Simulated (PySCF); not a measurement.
# What CAM-B3LYP and PBE0 cost for HCl2

HCl2 has 3 atoms, and is taken here with a charge of −1 and with spin multiplicity 1. An NMR calculation at the PBE0/aug-pcSseg-2 level (141 basis functions) finished in 12 s in PySCF, on 1 thread of an Arm Neoverse N1.

Neighbour distances: Cl–H 1.56 to 1.57 Å. NMR calculation with field gradients, computed with PySCF 2.14.0 (with in-house routines). Settings: aug-pcSseg-2 (141 functions); density fitting. PBE0 took 12 s on 1 thread of an Arm Neoverse N1. Result: mean H shielding 12.93 ppm, HOMO–LUMO gap 6.23 eV.

Neighbour distances: Cl–H 1.56 to 1.57 Å. TDDFT calculation with polarisability, computed with PySCF 2.14.0 (with in-house routines). Settings: def2-TZVPD (101 functions); density fitting. CAM-B3LYP (6 singlets and 2 triplets) took 2.6 s on 1 thread of an Arm Neoverse V2. Result: lowest singlet excitation 6.45 eV, HOMO–LUMO gap 8.60 eV.

Times are wall-clock times, each measured once on a host shared with other jobs, which makes it rough. Results belong to these settings; their convergence is not shown here.
